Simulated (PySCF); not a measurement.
# C10H12: results and run times by method

C10H12 (SMILES C=C(C)C1=CC=CC=CC1) has 22 atoms, and is taken here as neutral and with spin multiplicity 1. An NMR calculation at the PBE0/pcSseg-1 level (230 basis functions) needed 37 s in PySCF, on 1 thread of an Arm Neoverse V2.

Neighbour distances: C–C 1.33 to 1.51 Å, C–H 1.08 to 1.09 Å. NMR calculations, run with PySCF 2.14.0 (with in-house routines). Settings: pcSseg-1 (230 functions); density fitting. Hardware for each run: 1 thread of an Arm Neoverse V2.

| Method | Mean C shielding (ppm) | Mean H shielding (ppm) | HOMO–LUMO gap (eV) | Wall time |
| --- | --- | --- | --- | --- |
| OPBE | 80.4 | 27.10 | 3.34 | 58 s |
| PBE0 | 73.7 | 27.18 | 5.09 | 37 s |

On like hardware and at like settings, PBE0 took about 0.64 times as long as OPBE. A ratio under one can come from fewer iterations or a quieter host.

Times are wall-clock times, each measured once on a host shared with other jobs, which makes it rough. The results hold for the settings shown, and need not be converged.
